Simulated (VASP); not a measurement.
# SrMg: results and run times by method

The system is a crystal of composition SrMg. A run at the PBE0 level (2 atoms, 3×3×3 k mesh) finished in 30 s in VASP, with 1 MPI rank on an Intel Xeon Platinum 8559C (Emerald Rapids).

Starting cell: 2 atoms, space group Pm-3m, edges of 3.900 Å, angles of 90°, 29.66 Å³ per atom. Relaxations of cell and atoms, computed with VASP 6.6.1. Settings: plane waves to 600 eV with PAW (Mg, Sr_sv); no spin polarisation.
- PBE (12×12×12 mesh): 57 s with 1 MPI rank on an Intel Xeon Platinum 8559C (Emerald Rapids); relaxed volume 36.69 Å³/atom, no gap
- r²SCAN (10×10×10 mesh): 9.8 min with 1 MPI rank on an Intel Xeon Platinum 8259CL (Cascade Lake); relaxed volume 36.88 Å³/atom, no gap

No ratio is drawn from the two times, since the runs differ in hardware and settings. The time of r²SCAN includes a first step with PBE, which took 33 s.

Another cell: 2 atoms, space group Pm-3m, edges of 3.913 Å, angles of 90°, 29.96 Å³ per atom. Single points, run with VASP 6.6.1. Settings: plane waves to 520 eV with PAW (Mg, Sr_sv); no spin polarisation.
- LDA (9×9×9 mesh): 8.8 s with 1 MPI rank on an Intel Xeon 6975P-C (Granite Rapids); no gap, pressure 2.9 GPa
- PBE0 (3×3×3 mesh): 30 s with 1 MPI rank on an Intel Xeon Platinum 8559C (Emerald Rapids); no gap, pressure 4.8 GPa

No ratio is drawn from the two times, since the runs differ in hardware and settings. The time of PBE0 includes a first step with PBE, which took 3.8 s.

Each step of the PBE0 run was launched with `mpirun -np 1 vasp_std > vasp.out`.

Times are wall-clock times, each measured once on a host shared with other jobs, which makes it rough. The 3×3×3 mesh is coarse, and a denser one would cost more. Results belong to these settings; their convergence is not shown here.
